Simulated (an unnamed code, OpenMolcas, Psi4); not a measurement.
# Timings for CH3AlO: PBE, CCSD(T) and more

CH3AlO has 6 atoms, and is taken here with a charge of −1 and with spin multiplicity 2. A run at the CCSD(T)/aug-cc-pVDZ level (100 basis functions) finished in 1.8 min in the unnamed code, on 1 thread of an Intel Xeon Platinum 8259CL (Cascade Lake).

Neighbour distances: Al–O 1.60 Å, Al–C 1.93 Å, C–H 1.09 Å. Single points, computed with the unnamed code. Settings: aug-cc-pVDZ (100 functions); unrestricted. Each one ran with 1 thread of an Intel Xeon Platinum 8259CL (Cascade Lake).

| Method | Energy (hartree) | Correlation energy (hartree) | Wall time | Notes |
| --- | --- | --- | --- | --- |
| PBE | −357.31502 | – | 26 s |  |
| SVWN5 | −355.62029 | – | 11 s |  |
| r²SCAN | −357.49224 | – | 45 s |  |
| HF | −356.37773 | – | 25 s |  |
| B3LYP | −357.60711 | – | 36 s |  |
| PBE0 | −357.33258 | – | 43 s |  |
| ωB97M-V | −357.51440 | – | 3.5 min |  |
| B2PLYP | −357.36117 | – | 48 s | 7 frozen orbitals |
| MP2 | −356.82165 | −0.44392 | 25 s | 7 frozen orbitals |
| RPA@PBE | −357.04879 | −0.70618 | 37 s | 7 frozen orbitals |
| CCSD(T) | −356.85569 | −0.47796 | 1.8 min | 7 frozen orbitals |

No ratio to PBE is drawn for the higher levels, because of different settings or searches for a lower state. The highest filled level lies above zero in at least one run, where the extra charge is then held only by the finite basis. MP2 gives 93 % of the correlation energy of CCSD(T).

The geometry is the same as above. Single points, run with Psi4 1.11. Settings: aug-cc-pVDZ (100 functions); unrestricted.

| Method | Energy (hartree) | Correlation energy (hartree) | Notes |
| --- | --- | --- | --- |
| PBE | −357.31502 | – | also forces |
| TPSS | −357.61789 | – | also forces |
| HF | −356.37773 | – |  |
| CAM-B3LYP | −357.53138 | – | also forces |
| B2PLYP | −357.36118 | – | 7 frozen orbitals; density fitting for correlation |
| MP2 | −356.82165 | −0.44392 | 7 frozen orbitals |
| MP3 | −356.82249 | −0.44476 | 7 frozen orbitals |
| CCSD | −356.83558 | −0.45785 | 7 frozen orbitals |

The highest filled level lies above zero in at least one run, where the extra charge is then held only by the finite basis. MP2 gives 97 % of the correlation energy of CCSD. The T1 diagnostic reaches 0.052, so coupled cluster is less dependable here than usual.

The geometry is the same as above. Single points, run with OpenMolcas 26.06. Settings: aug-cc-pVDZ (100 functions); unrestricted. Each run used 1 thread of an Arm Neoverse V2.

| Method | Energy (hartree) |
| --- | --- |
| PBE | −357.31502 |
| r²SCAN | −357.49224 |
| HF | −356.37773 |
| B3LYP | −357.60711 |

The highest filled level lies above zero in at least one run, where the extra charge is then held only by the finite basis.

The CCSD(T) run was launched with `dft run input.yaml --threads 1 --pin off --max-ram 3480MiB --events-out events.jsonl --progress --plain --runs-dir runs`.

Times are wall-clock times, each measured once on a shared host, where other jobs can slow it. The times of the unnamed code are those of a development build of December 2026. Unless noted, its times include a search for a lower state from other starts. Results belong to these settings; their convergence is not shown here.
